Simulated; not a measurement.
# What HF and r²SCAN cost for C4H7BGeS

C4H7BGeS (SMILES SC1=CC=[C]([GeH3])B1) has 14 atoms, and is taken here as neutral and with spin multiplicity 1. A run at the r²SCAN-D4/def2-SVP level (155 basis functions) took 7.2 s, on 2 threads of an Intel Xeon at 2.5 GHz (Skylake/Cascade Lake). Every run below took under ten seconds.

Neighbour distances include: Ge–C 1.93 Å, C–S 1.75 Å, C–C 1.35 to 1.47 Å, B–C 1.56 to 1.59 Å. Single points, run with an electronic-structure code. Each one ran with 2 threads of an Intel Xeon at 2.5 GHz (Skylake/Cascade Lake).

| Method | Basis | Energy (hartree) | HOMO–LUMO gap (eV) | Wall time | Notes |
| --- | --- | --- | --- | --- | --- |
| r²SCAN-D4 | def2-SVP (155 functions) | −2655.94925 | 1.26 | 7.2 s | no search from other starts |
| HF | STO-3G (59 functions) | −2622.95060 | – | 1.5 s |  |

No cost ratio is given, since the runs differ in settings.

The r²SCAN-D4/def2-SVP run was launched with `dft run input.yaml --threads 2 --pin off --max-ram 5220MiB --events-out events.jsonl --progress --plain --runs-dir runs`.

Times are wall-clock times, each measured once on a host shared with other jobs, which makes it rough. The times of the program are those of a development build of December 2026. Unless noted, its times include a search for a lower state from other starts. The results hold for the settings shown, and need not be converged.
